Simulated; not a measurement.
Timings for C3H7F3O3Si: PBE, CCSD(T) and more

C3H7F3O3Si has 17 atoms, and is taken here as neutral and with spin multiplicity 1. A run at the CCSD(T)/def2-SVP level (165 basis functions) finished in 20 s, on 8 threads of an Intel Xeon 6975P-C (Granite Rapids).

Neighbour distances include: Si–O 1.65 to 1.66 Å, Si–C 1.87 Å, C–F 1.33 to 1.35 Å, C–C 1.50 to 1.53 Å. Single points, computed with an electronic-structure code. Hardware for each run: 8 threads of an Intel Xeon 6975P-C (Granite Rapids).

Method     Basis                     Energy (hartree)  Dipole (D)  Wall time  Notes
LDA        def2-TZVPP                −927.99296        0.78        1.7 s      also forces
PBE-D4     def2-TZVPP                −932.91252        0.72        2.4 s      also forces
B97M-V     def2-TZVPP                −933.47835        0.75        6.8 s      also forces
r²SCAN-D4  def2-TZVPP                −933.40930        0.79        3.4 s      also forces
B3LYP-D4   def2-TZVPP                −933.76687        0.81        5.1 s      also forces
PBE0-D4    def2-TZVPP                −932.95276        0.80        4.8 s      also forces
ωB97M-V    def2-TZVPP                −933.52883        0.81        9.1 s      also forces
PBE-QIDH   def2-TZVPP                −932.78134        –           6.7 s
MP2        def2-TZVPP                −932.09949        –           5.3 s
CCSD(T)    def2-SVP (165 functions)  −930.80951        –           20 s

At the same numerical settings on the same kind of machine, r²SCAN-D4/def2-TZVPP took about 1.4 times as long as PBE-D4/def2-TZVPP, and ωB97M-V/def2-TZVPP about 3.7 times. No ratio to PBE-D4/def2-TZVPP is drawn for PBE-QIDH/def2-TZVPP, MP2/def2-TZVPP or CCSD(T)/def2-SVP, since the runs differ in settings.

The CCSD(T)/def2-SVP run was launched with:
    dft run input.yaml --threads 8 --pin off --max-ram 18432MiB --backend cpu --events-out ev --progress --plain --runs-dir out

Times are wall-clock times, each measured once on a host shared with other jobs, which makes it rough. The times of the program are those of a development build of December 2026. Unless noted, its times include a search for a lower state from other starts. The results hold for the settings shown, and need not be converged.
